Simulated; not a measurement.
# Al15P15H34: results and run times by method

Al15P15H34 has 64 atoms, and is taken here with a charge of −1 and with spin multiplicity 2. A run at the PBE0-D4/def2-SVP level (710 basis functions) took 40 s, on one NVIDIA H100 GPU and 4 threads of an AMD EPYC 7R13 (Zen 3). Every run below took under a minute.

Neighbour distances: Al–P 2.31 to 2.44 Å, P–H 1.43 to 1.44 Å, Al–H 1.59 to 1.62 Å. Single points, computed with an electronic-structure code. Settings: def2-SVP (710 functions); unrestricted; no search from other starts; density fitting. Each run used one NVIDIA H100 GPU and 4 threads of an AMD EPYC 7R13 (Zen 3).

| Method | Energy (hartree) | Wall time | Notes |
| --- | --- | --- | --- |
| PBE-D4 | −8771.14603 | 22 s | started from an earlier run |
| PBE0-D4 | −8772.02409 | 40 s |  |

No ratio is drawn from the two times, since the runs differ in settings.

The PBE0-D4 run was launched with `dft run in.yaml --threads 4 --pin off --events-out ev --progress --plain --max-ram 66560MiB --backend cuda --devices 0, --max-vram 37GiB`.

Times are wall-clock times, each measured once on a host shared with other jobs, which makes it rough. Other jobs may have used the GPU too. The times of the program are those of a development build of December 2026. Results belong to these settings; their convergence is not shown here.
